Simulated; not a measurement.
# The cost of calculations on AlH4F

AlH4F has 6 atoms, and is taken here as neutral and with spin multiplicity 1. A geometry optimisation at the PBE0/def2-SVP level (52 basis functions) needed 5.7 s, on 1 thread of an Intel Xeon 6975P-C (Granite Rapids). Every run below took under a minute.

Neighbour distances at the start: Al–H 1.57 to 1.59 Å, F–H 0.93 Å. No bond of normal length joins AlH3 and HF, which come within 1.86 Å. Geometry optimisation, computed with an electronic-structure code. Settings: def2-SVP (52 functions). PBE0 took 5.7 s on 1 thread of an Intel Xeon 6975P-C (Granite Rapids). Result: energy −344.27694 hartree, dipole 1.43 D.

Neighbour distances at the start: Al–H 1.57 to 1.59 Å, F–H 0.93 Å. No bond of normal length joins AlH3 and HF, which come within 1.86 Å. Geometry optimisation, run with an electronic-structure code. Settings: def2-SVP (52 functions). r²SCAN-D4 took 39 s on 1 thread of an Arm Neoverse V1. Result: energy −344.46715 hartree, dipole 1.59 D.

The PBE0 run was launched with `dft run input.yaml --threads 1 --pin off --max-ram 2048MiB --backend cpu --events-out ev --progress --plain --runs-dir out`.

Each time is the wall time of a single run on a host shared with other jobs, which makes it rough. The program was a development build of December 2026, and later builds may differ in speed. Unless noted, its times include a search for a lower state from other starts. The results hold for the settings shown, and need not be converged.
